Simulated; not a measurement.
# The cost of calculations on B4N4H8

B4N4H8 (SMILES BN1BNBNB1N) has 16 atoms, and is taken here as neutral and with spin multiplicity 1. A run at the CCSD(T)/def2-SVP level (152 basis functions) needed 3.0 min, on 2 threads of an AMD EPYC (Zen 3).

Neighbour distances: B–N 1.41 to 1.48 Å, N–H 1.01 Å, B–H 1.21 Å. Single points, computed with an electronic-structure code. Each one ran with 2 threads of an AMD EPYC (Zen 3).

| Method | Basis | Energy (hartree) | Correlation energy (hartree) | HOMO–LUMO gap (eV) | Dipole (D) | Wall time | Notes |
| --- | --- | --- | --- | --- | --- | --- | --- |
| PBE0 | def2-SVPD (224 functions) | −322.92684 | – | 6.55 | 2.08 | 37 s | also forces |
| MP2 | def2-TZVPP (360 functions) | −322.85448 | −1.20816 | – | – | 56 s | 8 frozen orbitals |
| CCSD(T) | def2-SVP (152 functions) | −322.36580 | −1.07813 | – | – | 3.0 min | 8 frozen orbitals |

No ratio to PBE0/def2-SVPD is drawn for MP2/def2-TZVPP or CCSD(T)/def2-SVP, since the runs differ in settings.

Another geometry was used too. Neighbour distances: B–N 1.40 to 1.47 Å, N–H 1.00 to 1.01 Å, B–H 1.17 Å. Single point, computed with an electronic-structure code. Settings: def2-SVP (152 functions); no search from other starts. r²SCAN-D4 took 8.1 s on 2 threads of an AMD EPYC (Zen 3). Result: energy −323.10149 hartree, HOMO–LUMO gap 4.85 eV.

The CCSD(T)/def2-SVP run was launched with `dft run input.yaml --threads 2 --pin off --max-ram 5220MiB --events-out events.jsonl --progress --plain --runs-dir runs`.

Each time is the wall time of a single run on a shared host, where other jobs can slow it. The program was a development build of December 2026, and later builds may differ in speed. Unless noted, its times include a search for a lower state from other starts. Results belong to these settings; their convergence is not shown here.
